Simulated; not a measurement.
# What PBE and CCSD(T) cost for CH5B3

CH5B3 has 9 atoms, and is taken here as neutral and with spin multiplicity 1. A run at the CCSD(T)/def2-TZVPP level (194 basis functions) took 43 s, on 2 threads of an Intel Xeon Platinum 8259CL (Cascade Lake). Every run below took under a minute.

Neighbour distances: B–C 1.50 to 1.64 Å, B–B 1.53 to 1.65 Å, C–H 1.09 Å, B–H 1.18 to 1.39 Å. Single points, run with an electronic-structure code. Settings: def2-TZVPP (194 functions). Each run used 2 threads of an Intel Xeon Platinum 8259CL (Cascade Lake).

| Method | Energy (hartree) | Correlation energy (hartree) | HOMO–LUMO gap (eV) | Wall time | Notes |
| --- | --- | --- | --- | --- | --- |
| PBE-D4 | −115.45327 | – | – | 3.3 s |  |
| r²SCAN-D4 | −115.55591 | – | – | 5.5 s |  |
| B3LYP-D4 | −115.65260 | – | – | 4.6 s |  |
| PBE0-D4 | −115.47708 | – | 6.33 | 4.5 s |  |
| ωB97M-V | −115.56066 | – | – | 11 s |  |
| CCSD(T) | −115.32138 | −0.55262 | – | 43 s | 4 frozen orbitals |

At the same numerical settings on the same kind of machine, r²SCAN-D4 took about 1.7 times as long as PBE-D4, ωB97M-V about 3.3 times and CCSD(T) about 13 times.

The CCSD(T) run was launched with `dft run in.yaml --threads 2 --pin off --events-out ev --progress --plain --max-ram 4352MiB`.

Each time is the wall time of a single run on a host shared with other jobs, which makes it rough. The program was a development build of December 2026, and later builds may differ in speed. Unless noted, its times include a search for a lower state from other starts. The results hold for the settings shown, and need not be converged.
